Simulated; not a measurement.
# C2H7ClSi2: results and run times by method

C2H7ClSi2 has 12 atoms, and is taken here with a charge of −1 and with spin multiplicity 2. A run at the ωB97X/aug-cc-pVTZ level (403 basis functions) took 3.5 min, on 4 threads of an Arm Neoverse V1. Every run below took under five minutes.

Neighbour distances include: Si–Cl 2.07 Å, Si–Si 2.34 Å, Si–C 1.86 Å, C–C 1.33 Å. Single points, computed with an electronic-structure code. Each one ran with 4 threads of an Arm Neoverse V1.

| Method | Basis | Energy (hartree) | Wall time | Notes |
| --- | --- | --- | --- | --- |
| r²SCAN-D3(BJ) | cc-pVTZ-DK (260 functions) | −1122.20204 | 29 s | restricted open-shell |
| LC-ωPBE | 6-31++G** (144 functions) | −1119.18628 | 28 s | unrestricted; also forces |
| ωB97X | aug-cc-pVTZ (403 functions) | −1119.64879 | 3.5 min | unrestricted; density fitting; also forces |

No ratio to r²SCAN-D3(BJ)/cc-pVTZ-DK is drawn for LC-ωPBE/6-31++G** or ωB97X/aug-cc-pVTZ, since the runs differ in settings.

The ωB97X/aug-cc-pVTZ run was launched with `dft run in.yaml --threads 4 --pin off --events-out ev --progress --plain --max-ram 10444MiB`.

Each time is the wall time of a single run on a host shared with other jobs, which makes it rough. The times of the program are those of a development build of December 2026. Unless noted, its times include a search for a lower state from other starts. Results belong to these settings; their convergence is not shown here.
